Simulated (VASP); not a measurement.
# Timings for Ca2Mg6O8: PBEsol and HSE06

The system is an interface cell of composition Ca2Mg6O8. A run at the HSE06 level (16 atoms, 4×4×1 k mesh) needed 5.7 min in VASP, on one NVIDIA H100 GPU and 1 MPI rank on an AMD EPYC 7R13 (Zen 3). Every run below took under ten minutes.

Cell: 16 atoms, edges of 3.371, 3.371 and 16.671 Å, angles of 90°. Single points with forces and stress, run with VASP 6.6.1. Settings: plane waves to 520 eV with PAW (Ca_sv, Mg, O); no spin polarisation.

| Method | k mesh | Gap (eV) | Largest force (eV/Å) | Wall time | Hardware | Notes |
| --- | --- | --- | --- | --- | --- | --- |
| PBEsol | 6×6×1 | 3.10 | 0.052 | 2.3 min | 1 MPI rank, AMD EPYC 7R13 (Zen 3) | also fields on a grid |
| HSE06 | 4×4×1 | 4.68 | 0.183 | 5.7 min | 1 × NVIDIA H100 + 1 MPI rank, AMD EPYC 7R13 (Zen 3) | PRECFOCK = Fast |

No cost ratio is given, since the runs differ in hardware and settings. The time of HSE06 includes a first step with PBE, which took 54 s. A busy host probably lengthened the run of PBEsol.

Each step of the HSE06 run was launched with `mpirun -np 1 vasp_std > vasp.out`.

Times are wall-clock times, each measured once on a host shared with other jobs, which makes it rough. Other jobs may have used the GPU too. Gaps lie between the cell's highest filled and lowest empty level on the k mesh. Results belong to these settings; their convergence is not shown here.
